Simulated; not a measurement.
# How long does r²SCAN take for SiNH2OIBr?

SiNH2OIBr (SMILES BrI.N[Si]#[O+]) has 7 atoms, and is taken here with a charge of +1 and with spin multiplicity 1. A run at the r²SCAN-D4/def2-SVP level (114 basis functions) finished in 3.0 s, on 2 threads of an Arm Neoverse V1.

Neighbour distances: I–Br 2.46 Å, Si–O 1.49 Å, Si–N 1.65 Å, N–H 1.02 Å. No bond of normal length joins IBr and SiNH2O, which come within 2.97 Å. Single points, run with an electronic-structure code. Hardware for each run: 2 threads of an Arm Neoverse V1.

| Method | Basis | Energy (hartree) | Wall time | Notes |
| --- | --- | --- | --- | --- |
| r²SCAN-D4 | def2-SVP (114 functions) | −3291.74240 | 3.0 s | no search from other starts; core potential |
| HF | STO-3G (66 functions) | −9809.45039 | 0.80 s |  |

No ratio is drawn from the two times, since the runs differ in settings.

The r²SCAN-D4/def2-SVP run was launched with `dft run input.yaml --threads 2 --pin off --max-ram 4350MiB --events-out events.jsonl --progress --plain --runs-dir runs`.

Times are wall-clock times, each measured once on a host shared with other jobs, which makes it rough. The program was a development build of December 2026, and later builds may differ in speed. Unless noted, its times include a search for a lower state from other starts. Results belong to these settings; their convergence is not shown here.
